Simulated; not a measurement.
# C2H6FSi: results and run times by method

C2H6FSi (SMILES C[Si+](C)F) has 10 atoms, and is taken here with a charge of +1 and with spin multiplicity 3, which need not be its ground state. A run at the PBE0/def2-TZVPD level (211 basis functions) needed 15 s, on 1 thread of an Arm Neoverse V2. Every run below took under a minute.

Neighbour distances: Si–F 1.58 Å, Si–C 1.81 Å, C–H 1.10 to 1.11 Å. Single point, computed with an electronic-structure code. Settings: def2-TZVPD (211 functions); unrestricted. PBE0 took 15 s on 1 thread of an Arm Neoverse V2. Result: energy −468.50700 hartree.

Another geometry was used too. Neighbour distances: Si–F 1.58 Å, Si–C 1.86 Å, C–H 1.09 to 1.10 Å. Single point, run with an electronic-structure code. Settings: def2-SVP (90 functions); unrestricted; no search from other starts. r²SCAN-D4 took 5.4 s on 1 thread of an Arm Neoverse V2. Result: energy −468.38860 hartree.

The PBE0/def2-TZVPD run was launched with `dft run input.yaml --threads 1 --pin off --max-ram 2610MiB --events-out events.jsonl --progress --plain --runs-dir runs`.

Each time is the wall time of a single run on a shared host, where other jobs can slow it. The times of the program are those of a development build of December 2026. Unless noted, its times include a search for a lower state from other starts. The results hold for the settings shown, and need not be converged.
